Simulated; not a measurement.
# What HF and r²SCAN cost for GeSi2H4F

GeSi2H4F (SMILES F[SiH2][Ge+]=[SiH2]) has 8 atoms, and is taken here with a charge of +1 and with spin multiplicity 1. A run at the r²SCAN-D4/def2-SVP level (102 basis functions) finished in 0.97 s, on 2 threads of an Intel Xeon 6975P-C (Granite Rapids). Every run below took under ten seconds.

Neighbour distances: Ge–Si 2.45 to 2.48 Å, Si–F 1.65 Å, Si–H 1.46 to 1.48 Å. Single points, run with an electronic-structure code. Each one ran with 2 threads of an Intel Xeon 6975P-C (Granite Rapids).
- r²SCAN-D4 (def2-SVP, 102 functions; no search from other starts): 0.97 s; energy −2757.29995 hartree, HOMO–LUMO gap 1.17 eV
- HF (STO-3G, 45 functions): 0.18 s; energy −2723.08239 hartree

No cost ratio is given, since the runs differ in settings.

The r²SCAN-D4/def2-SVP run was launched with `dft run input.yaml --threads 2 --pin off --max-ram 4350MiB --events-out events.jsonl --progress --plain --runs-dir runs`.

Times are wall-clock times, each measured once on a shared host, where other jobs can slow it. The program was a development build of December 2026, and later builds may differ in speed. Unless noted, its times include a search for a lower state from other starts. Results belong to these settings; their convergence is not shown here.
